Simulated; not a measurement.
# Timings for Ta36N60F: PBEsol, HSE06 and more

The system is a supercell of composition Ta36N60F with a charge of −1 per cell. A run at the HSE06 level (97 atoms, 1×1×1 k mesh) finished in 4.1 min, on 8 threads of an Arm Neoverse V2. Every run below took under five minutes.

Cell: 97 atoms, edges of 11.632, 10.924 and 10.235 Å, angles of 90°, 90° and 110.8°, 12.53 Å³ per atom. Single points with forces, run with an electronic-structure code. Settings: no spin polarisation. Each one ran with 8 threads of an Arm Neoverse V2.

| Method | Basis | k mesh | Gap (eV) | Largest force (eV/Å) | Wall time |
| --- | --- | --- | --- | --- | --- |
| PBEsol | PAW (an earlier set), 420 eV | 1×1×1 shifted | 1.80 | 0.288 | 60 s |
| r²SCAN | PAW (an earlier set), 500 eV | 1×1×1 | 1.72 | 0.235 | 44 s |
| HSE06 | PAW (an earlier set), 420 eV | 1×1×1 | 2.39 | 0.284 | 4.1 min |

No ratio to PBEsol is drawn for r²SCAN or HSE06, since the runs differ in settings.

The HSE06 run was launched with `dft run input.yaml --threads 8 --pin off --max-ram 19783MiB --backend cpu --events-out ev --progress --plain --runs-dir out`.

Each time is the wall time of a single run on a host shared with other jobs, which makes it rough. The program was a development build of December 2026, and later builds may differ in speed. Gaps lie between the cell's highest filled and lowest empty level on the k mesh. The results hold for the settings shown, and need not be converged.
